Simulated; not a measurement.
# How long does PBE0 take for C2H4AuN?

C2H4AuN has 8 atoms, and is taken here with a charge of +1 and with spin multiplicity 2. A run at the PBE0-D4/def2-TZVP level (157 basis functions) finished in 4.1 s, on 4 threads of an Arm Neoverse V1, building on an earlier run. Every run below took under ten seconds.

Neighbour distances include: Au–N 2.12 Å, C–N 1.15 Å, C–C 1.45 Å, Au–H 1.58 Å. Single points, computed with an electronic-structure code. Settings: def2-TZVP (157 functions); unrestricted; no search from other starts; core potential; started from an earlier run. Each run used 4 threads of an Arm Neoverse V1.

| Method | Energy (hartree) | Wall time |
| --- | --- | --- |
| PBE-D4 | −268.71881 | 2.4 s |
| r²SCAN-D4 | −268.82298 | 5.5 s |
| PBE0-D4 | −268.67985 | 4.1 s |

No ratio to PBE-D4 is drawn for r²SCAN-D4 or PBE0-D4, because of a start from an earlier run.

The PBE0-D4 run was launched with `dft run in.yaml --threads 4 --pin off --events-out ev --progress --plain --max-ram 3916MiB`.

Each time is the wall time of a single run on a shared host, where other jobs can slow it. The program was a development build of December 2026, and later builds may differ in speed. Results belong to these settings; their convergence is not shown here.
